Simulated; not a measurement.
# How long does CCSD(T) take for C5H9B?

C5H9B (SMILES BC1(C=C)CC1) has 15 atoms, and is taken here as neutral and with spin multiplicity 1. A run at the CCSD(T)/def2-SVP level (129 basis functions) finished in 61 s, on 2 threads of an AMD EPYC (Zen 3). Every run below took under five minutes.

Neighbour distances: C–C 1.34 to 1.55 Å, B–C 1.53 Å, C–H 1.09 to 1.10 Å, B–H 1.21 Å. Single points, run with an electronic-structure code. Each run used 2 threads of an AMD EPYC (Zen 3).

| Method | Basis | Energy (hartree) | Correlation energy (hartree) | Wall time | Notes |
| --- | --- | --- | --- | --- | --- |
| MP2 | def2-TZVPP (312 functions) | −220.19869 | −0.93062 | 29 s | 6 frozen orbitals |
| CCSD(T) | def2-SVP (129 functions) | −219.89247 | −0.86125 | 61 s | 6 frozen orbitals |

No cost ratio is given, since the runs differ in settings.

Another geometry was used too. Neighbour distances: C–C 1.32 to 1.53 Å, B–C 1.54 Å, C–H 1.08 Å, B–H 1.17 Å. Single point, run with an electronic-structure code. Settings: def2-SVP (129 functions); no search from other starts. r²SCAN-D4 took 6.0 s on 2 threads of an AMD EPYC (Zen 3). Result: energy −220.41296 hartree, HOMO–LUMO gap 4.50 eV.

The CCSD(T)/def2-SVP run was launched with `dft run input.yaml --threads 2 --pin off --max-ram 5220MiB --events-out events.jsonl --progress --plain --runs-dir runs`.

Times are wall-clock times, each measured once on a host shared with other jobs, which makes it rough. The program was a development build of December 2026, and later builds may differ in speed. Unless noted, its times include a search for a lower state from other starts. Results belong to these settings; their convergence is not shown here.
